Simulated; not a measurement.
# What PBE and PBE0 cost for GeTe

The system is a periodic cell of composition GeTe. A run at the PBE0 level (24 atoms, 1×1×1 k mesh) needed 48 s, on 8 threads of an Arm Neoverse V1. Every run below took under a minute.

Cell: 24 atoms, space group R3m, edges of 8.454, 8.454 and 10.941 Å, angles of 90°, 90° and 120°, 28.22 Å³ per atom. Single points, computed with an electronic-structure code. Settings: plane waves to 420 eV with PAW (an earlier set); no spin polarisation.

| Method | k mesh | Gap (eV) | Pressure (GPa) | Largest force (eV/Å) | Wall time | Hardware | Notes |
| --- | --- | --- | --- | --- | --- | --- | --- |
| PBE | 1×1×1 shifted | 1.60 | – | – | 20 s | 1 × NVIDIA H100 + 2 threads, AMD EPYC 7R13 (Zen 3) |  |
| PBE0 | 1×1×1 | – | 0.1 | 0.553 | 48 s | 8 threads, Arm Neoverse V1 | also forces and stress |

No cost ratio is given, since the runs differ in hardware and settings. At one k point in this cell, the results of PBE0 may be off. The forces show that the atoms are well away from equilibrium.

The PBE0 run was launched with `dft run input.yaml --threads 8 --pin off --max-ram 18841MiB --backend cpu --events-out ev --progress --plain --runs-dir out`.

Times are wall-clock times, each measured once on a host shared with other jobs, which makes it rough. Other jobs may have used the GPU too. The program was a development build of December 2026, and later builds may differ in speed. Gaps are read on the k mesh, which can miss the band edges. The 1×1×1 mesh is coarse, and a denser one would cost more. The results hold for the settings shown, and need not be converged.
